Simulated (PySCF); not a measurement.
# How long does PBE0 take for C5H12NO?

C5H12NO (SMILES CCNC([O-])CC) has 19 atoms, and is taken here with a charge of −1 and with spin multiplicity 1. An NMR calculation at the PBE0/pcSseg-1 level (179 basis functions) finished in 20 s in PySCF, on 1 thread of an Arm Neoverse V2. Every run below took under a minute.

Neighbour distances include: C–O 1.31 Å, C–N 1.44 to 1.52 Å, C–C 1.52 to 1.55 Å, N–H 1.02 Å. NMR calculation, run with PySCF 2.14.0 (with in-house routines). Settings: pcSseg-1 (179 functions); density fitting. PBE0 took 20 s on 1 thread of an Arm Neoverse V2. Result: mean C shielding 143.0 ppm, mean H shielding 29.80 ppm, HOMO–LUMO gap 5.18 eV.

The geometry is the same as above. Single point, run with PySCF 2.14.0 (with in-house routines). Settings: ma-def2-SVP (186 functions); density fitting. ωB97X-D3(BJ) took 13 s on 1 thread of an Arm Neoverse V2. Result: energy −327.65347 hartree, HOMO–LUMO gap 7.49 eV.

Times are wall-clock times, each measured once on a shared host, where other jobs can slow it. The results hold for the settings shown, and need not be converged.
